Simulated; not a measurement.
How long does CCSD(T) take for ZnPNH2F?

ZnPNH2F (SMILES FP=[NH+][ZnH]) has 6 atoms, and is taken here with a charge of +1 and with spin multiplicity 1. A run at the CCSD(T)/def2-TZVP level (159 basis functions) finished in 38 s, on 2 threads of an Intel Xeon Platinum 8375C (Ice Lake). Every run below took under a minute.

Neighbour distances include: Zn–N 1.98 Å, P–F 1.60 Å, P–N 1.61 Å, Zn–H 1.51 Å. Single points, run with an electronic-structure code. Each one ran with 2 threads of an Intel Xeon Platinum 8375C (Ice Lake).

Method   Basis                       Energy (hartree)  Correlation energy (hartree)  HOMO–LUMO gap (eV)  Wall time  Notes
PBE0     def2-TZVPD (189 functions)  −2275.85612       –                             5.43                4.2 s      also forces
CCSD(T)  def2-TZVP (159 functions)   −2274.68536       −1.22321                      –                   38 s       12 frozen orbitals

No cost ratio is given, since the runs differ in settings.

Another geometry was used too. Neighbour distances include: Zn–N 2.03 Å, P–F 1.64 Å, P–N 1.55 Å, Zn–H 1.45 Å. Single point, run with an electronic-structure code. Settings: def2-SVP (87 functions); no search from other starts. r²SCAN-D4 took 1.1 s on 2 threads of an Intel Xeon Platinum 8375C (Ice Lake). Result: energy −2275.70482 hartree.

The CCSD(T)/def2-TZVP run was launched with:
    dft run input.yaml --threads 2 --pin off --max-ram 4350MiB --events-out events.jsonl --progress --plain --runs-dir runs

Times are wall-clock times, each measured once on a shared host, where other jobs can slow it. The times of the program are those of a development build of December 2026. Unless noted, its times include a search for a lower state from other starts. The results hold for the settings shown, and need not be converged.
